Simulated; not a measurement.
# LaF3 at 4 levels of theory: results, times and hardware

LaF3 has 4 atoms, and is taken here with a charge of +1 and with spin multiplicity 2. A run at the CCSD(T)/def2-TZVPP level (149 basis functions) took 2.6 min, on 4 threads of an Arm Neoverse V2, building on an earlier run. Every run below took under five minutes.

Neighbour distances: La–F 2.14 Å. Single points, computed with an electronic-structure code. Settings: unrestricted; no search from other starts; core potential; started from an earlier run. Each one ran with 4 threads of an Arm Neoverse V2.
- PBE-D4 (def2-TZVP, 133 functions): 14 s; energy −330.82140 hartree
- r²SCAN-D4 (def2-TZVP, 133 functions): 34 s; energy −330.96462 hartree
- PBE0-D4 (def2-TZVP, 133 functions): 6.0 s; energy −330.76168 hartree
- CCSD(T) (def2-TZVPP, 149 functions; 3 frozen orbitals): 2.6 min; energy −330.41032 hartree, correlation energy −0.98040 hartree

No ratio to PBE-D4/def2-TZVP is drawn for r²SCAN-D4/def2-TZVP, PBE0-D4/def2-TZVP or CCSD(T)/def2-TZVPP, because of different settings or a start from an earlier run. The T1 diagnostic reaches 0.053, so coupled cluster is less dependable here than usual.

The CCSD(T)/def2-TZVPP run was launched with `dft run in.yaml --threads 4 --pin off --events-out ev --progress --plain --max-ram 3916MiB`.

Each time is the wall time of a single run on a host shared with other jobs, which makes it rough. The times of the program are those of a development build of December 2026. Results belong to these settings; their convergence is not shown here.
